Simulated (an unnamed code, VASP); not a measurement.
# How long does HSE06 take for Cd5Zn7Te7Se5?

The system is an interface cell of composition Cd5Zn7Te7Se5. A run at the HSE06 level (24 atoms, 4×4×1 k mesh) needed 79 s in the unnamed code, on one NVIDIA H100 GPU and 4 threads of an AMD EPYC 7R13 (Zen 3).

Cell: 24 atoms, edges of 4.289, 4.289 and 36.475 Å, angles of 90°. Single point with forces, populations and analysis of states, run with the unnamed code. Settings: plane waves to 420 eV with PAW; a 4×4×1 k mesh; no spin polarisation. HSE06 took 79 s on one NVIDIA H100 GPU and 4 threads of an AMD EPYC 7R13 (Zen 3). Result: gap 1.40 eV, largest force 0.040 eV/Å.

The cell is the same as above. Single point with forces and stress, run with VASP 6.6.1. Settings: plane waves to 400 eV with PAW (Cd, Se, Te, Zn); a 6×6×1 k mesh; no spin polarisation; PBEsol. Result: gap 0.51 eV, largest force 0.018 eV/Å.

The HSE06 run was launched with `dft run in.yaml --threads 4 --pin off --max-ram 42750MiB --runs-dir r --events-out ev --progress --plain --backend cuda --devices 0, --max-vram 37GiB`.

Each time is the wall time of a single run on a shared host, where other jobs can slow it. Other jobs may have used the GPU too. The times of the unnamed code are those of a development build of December 2026. Gaps lie between the cell's highest filled and lowest empty level on the k mesh. Results belong to these settings; their convergence is not shown here.
